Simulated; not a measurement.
# NbN2H3ClF at 2 levels of theory: results, times and hardware

NbN2H3ClF (SMILES [NH]=[Nb]([NH2])([F])[Cl]) has 8 atoms, and is taken here as neutral and with spin multiplicity 3, which need not be its ground state. A run at the PBE0-D3(BJ)-ATM/def2-mTZVPP level (147 basis functions) finished in 24 s, on 4 threads of an Arm Neoverse V1. Every run below took under five minutes.

Neighbour distances: Nb–Cl 2.31 Å, Nb–F 1.88 Å, Nb–N 1.73 to 1.95 Å, N–H 1.01 Å. Single point with forces, run with an electronic-structure code. Settings: ANO-RCC-VTZP (234 functions); unrestricted. BLYP took 81 s on 4 threads of an Arm Neoverse V1. Result: energy −4492.66263 hartree, dipole 3.50 D.

Another geometry was used too. Neighbour distances: Nb–Cl 2.39 Å, Nb–F 2.09 Å, Nb–N 1.68 to 1.79 Å, N–H 1.07 to 1.12 Å. The geometry need not be a minimum. Single point with forces, computed with an electronic-structure code. Settings: def2-mTZVPP (147 functions); unrestricted; core potential. PBE0-D3(BJ)-ATM took 24 s on 4 threads of an Arm Neoverse V1. Result: energy −728.03289 hartree, dipole 5.91 D.

The PBE0-D3(BJ)-ATM/def2-mTZVPP run was launched with `dft run in.yaml --threads 4 --pin off --events-out ev --progress --plain --max-ram 10444MiB`.

Each time is the wall time of a single run on a host shared with other jobs, which makes it rough. The program was a development build of December 2026, and later builds may differ in speed. Unless noted, its times include a search for a lower state from other starts. Results belong to these settings; their convergence is not shown here.
